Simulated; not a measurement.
# SnSiNH4Br at 2 levels of theory: results, times and hardware

SnSiNH4Br (SMILES N[SiH2][Sn][Br]) has 8 atoms, and is taken here as neutral and with spin multiplicity 1. A run at the r²SCAN-D4/def2-SVP level (110 basis functions) took 3.3 s, on 2 threads of an Arm Neoverse V1. Every run below took under ten seconds.

Neighbour distances include: Sn–Br 2.54 Å, Sn–Si 2.68 Å, Si–N 1.74 Å, Si–H 1.48 Å. Single points, computed with an electronic-structure code. Hardware for each run: 2 threads of an Arm Neoverse V1.

| Method | Basis | Energy (hartree) | Wall time | Notes |
| --- | --- | --- | --- | --- |
| r²SCAN-D4 | def2-SVP (110 functions) | −3134.73845 | 3.3 s | no search from other starts; core potential |
| HF | STO-3G (63 functions) | −8849.68474 | 0.77 s |  |

No ratio is drawn from the two times, since the runs differ in settings.

The r²SCAN-D4/def2-SVP run was launched with `dft run input.yaml --threads 2 --pin off --max-ram 4350MiB --events-out events.jsonl --progress --plain --runs-dir runs`.

Times are wall-clock times, each measured once on a shared host, where other jobs can slow it. The times of the program are those of a development build of December 2026. Unless noted, its times include a search for a lower state from other starts. Results belong to these settings; their convergence is not shown here.
